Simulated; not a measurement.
# The cost of calculations on C4H4FNOS

C4H4FNOS (SMILES FCOc1nccs1) has 12 atoms, and is taken here as neutral and with spin multiplicity 3, which need not be its ground state. A run at the CCSD(T)/def2-SVP level (136 basis functions) finished in 98 s, on 4 threads of an Arm Neoverse V2. Every run below took under five minutes.

Neighbour distances include: C–S 1.72 to 1.91 Å, C–F 1.36 Å, C–O 1.35 to 1.41 Å, C–N 1.30 to 1.40 Å. Single points, run with an electronic-structure code. Settings: unrestricted. Hardware for each run: 4 threads of an Arm Neoverse V2.
- MP2 (def2-TZVPP, 315 functions; 12 frozen orbitals): 18 s; energy −781.56173 hartree, correlation energy −1.42763 hartree
- CCSD(T) (def2-SVP, 136 functions; 12 frozen orbitals): 98 s; energy −780.76912 hartree, correlation energy −1.23008 hartree

No cost ratio is given, since the runs differ in settings.

The CCSD(T)/def2-SVP run was launched with `dft run input.yaml --threads 4 --pin off --max-ram 7830MiB --events-out events.jsonl --progress --plain --runs-dir runs`.

Times are wall-clock times, each measured once on a host shared with other jobs, which makes it rough. The times of the program are those of a development build of December 2026. Unless noted, its times include a search for a lower state from other starts. Results belong to these settings; their convergence is not shown here.
